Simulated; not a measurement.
# The cost of calculations on GaN2H

GaN2H has 4 atoms, and is taken here as neutral and with spin multiplicity 5, which need not be its ground state. A run at the CCSDT(Q)/cc-pVTZ level (117 basis functions) took 84 s, on one NVIDIA H100 GPU and 2 threads of an AMD EPYC 7R13 (Zen 3).

Neighbour distances: Ga–N 1.97 Å, N–N 1.12 Å, Ga–H 1.58 Å. Single points, computed with an electronic-structure code. Settings: unrestricted.

| Method | Basis | Energy (hartree) | Correlation energy (hartree) | Wall time | Hardware | Notes |
| --- | --- | --- | --- | --- | --- | --- |
| PBE | cc-pVTZ (117 functions) | −2034.31143 | – | 4.9 s | 1 × NVIDIA H100 + 2 threads, AMD EPYC 7R13 (Zen 3) |  |
| r²SCAN | cc-pVTZ (117 functions) | −2034.65682 | – | 6.5 s | 1 × NVIDIA H100 + 2 threads, AMD EPYC 7R13 (Zen 3) |  |
| HF | cc-pVTZ (117 functions) | −2032.54333 | – | 18 s | 1 thread, AMD EPYC 7R13 (Zen 3) |  |
| B3LYP | cc-pVTZ (117 functions) | −2034.76199 | – | 6.5 s | 1 × NVIDIA H100 + 2 threads, AMD EPYC 7R13 (Zen 3) |  |
| PBE0 | cc-pVTZ (117 functions) | −2034.33396 | – | 3.5 s | 1 × NVIDIA H100 + 2 threads, AMD EPYC 7R13 (Zen 3) |  |
| ωB97M-V | cc-pVTZ (117 functions) | −2034.55835 | – | 7.5 s | 1 × NVIDIA H100 + 2 threads, AMD EPYC 7R13 (Zen 3) |  |
| B2PLYP | cc-pVTZ (117 functions) | −2034.19576 | – | 6.5 s | 1 × NVIDIA H100 + 2 threads, AMD EPYC 7R13 (Zen 3) | 16 frozen orbitals |
| MP2 | cc-pVDZ (60 functions) | −2032.72993 | −0.29115 | 24 s | 1 thread, Arm Neoverse V2 | 11 frozen orbitals; also forces |
| RPA@PBE | cc-pVTZ (117 functions) | −2033.16587 | −0.72822 | 7.5 s | 1 × NVIDIA H100 + 2 threads, AMD EPYC 7R13 (Zen 3) | 16 frozen orbitals |
| CCSD(T) | cc-pVTZ (117 functions) | −2032.96657 | −0.42752 | 19 s | 1 × NVIDIA H100 + 2 threads, AMD EPYC 7R13 (Zen 3) | 16 frozen orbitals |
| CCSDT(Q) | cc-pVTZ (117 functions) | −2032.97187 | −0.43281 | 84 s | 1 × NVIDIA H100 + 2 threads, AMD EPYC 7R13 (Zen 3) | 16 frozen orbitals |

No ratio to PBE/cc-pVTZ is drawn for the higher levels, because of different hardware or settings or searches for a lower state. Some correlated runs don't start from the lowest Hartree–Fock determinant. CCSDT(Q)/cc-pVTZ lies 5.30 millihartree below CCSD(T)/cc-pVTZ. The T1 diagnostic reaches 0.060, so coupled cluster is less dependable here than usual.

The CCSDT(Q)/cc-pVTZ run was launched with `dft run in.yaml --threads 2 --pin off --events-out ev --progress --plain --max-ram 24576MiB --backend cuda --devices 0, --max-vram 18GiB`.

Each time is the wall time of a single run on a host shared with other jobs, which makes it rough. Other jobs may have used the GPU too. The program was a development build of December 2026, and later builds may differ in speed. Unless noted, its times include a search for a lower state from other starts. The results hold for the settings shown, and need not be converged.
